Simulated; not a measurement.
# Timings for Ga63P63O: PBE, HSE06 and more

The system is a supercell of composition Ga63P63O with a charge of −2 per cell. A run at the HSE06 level (127 atoms, 1×1×1 shifted k mesh) took 2.3 min, on one NVIDIA H100 GPU and 4 threads of an AMD EPYC 7R13 (Zen 3), building on an earlier run. Every run below took under five minutes.

Cell: 127 atoms, edges of 15.420 Å, angles of 60°, 20.41 Å³ per atom. Single points with forces, computed with an electronic-structure code. Settings: no spin polarisation. Hardware for each run: one NVIDIA H100 GPU and 4 threads of an AMD EPYC 7R13 (Zen 3).

| Method | Basis | k mesh | Gap (eV) | Largest force (eV/Å) | Wall time | Notes |
| --- | --- | --- | --- | --- | --- | --- |
| PBE | PAW (an earlier set), 420 eV | 2×2×2 shifted | 0.84 | 0.178 | 47 s | started from an earlier run; also populations and analysis of states |
| r²SCAN | PAW (an earlier set), 500 eV | 2×2×2 shifted | 1.08 | 0.169 | 16 s |  |
| HSE06 | PAW (an earlier set), 420 eV | 1×1×1 shifted | 1.56 | 0.258 | 2.3 min | started from an earlier run; also populations and analysis of states |

No ratio to PBE is drawn for r²SCAN or HSE06, since the runs differ in settings.

Times are wall-clock times, each measured once on a host shared with other jobs, which makes it rough. Other jobs may have used the GPU too. The times of the program are those of a development build of December 2026. Gaps lie between the cell's highest filled and lowest empty level on the k mesh. Results belong to these settings; their convergence is not shown here.
